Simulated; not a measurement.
# OBr2 at 2 levels of theory: results, times and hardware

The system is a crystal of composition OBr2. A relaxation of cell and atoms at the r²SCAN level (3 atoms, 12×12×12 k mesh) finished in 5.7 min, on 1 thread of an Arm Neoverse V2. Every run below took under ten minutes.

Starting cell: 3 atoms, space group R-3m, edges of 6.171 Å, angles of 36°, 24.24 Å³ per atom. Relaxations of cell and atoms, run with an electronic-structure code. Further output: populations. Settings: a 12×12×12 k mesh; spin-polarised.

| Method | Basis | Relaxed volume (Å³/atom) | Gap (eV) | Net moment (μB) | Wall time | Hardware |
| --- | --- | --- | --- | --- | --- | --- |
| PBE | PAW, 420 eV | 19.04 | none | 0.00 | 8.0 min | 1 thread, Arm Neoverse V1 |
| r²SCAN | PAW, 500 eV | 20.78 | none | 2.01 | 5.7 min | 1 thread, Arm Neoverse V2 |

No ratio is drawn from the two times, since the runs differ in hardware and settings.

The r²SCAN run was launched with `dft run input.yaml --threads 1 --pin off --max-ram 3072MiB --backend cpu --events-out ev --progress --plain --runs-dir out`.

Each time is the wall time of a single run on a shared host, where other jobs can slow it. The times of the program are those of a development build of December 2026. With spin, its times can include a search for a lower state. Some runs may not have reached the lowest state. The results hold for the settings shown, and need not be converged.
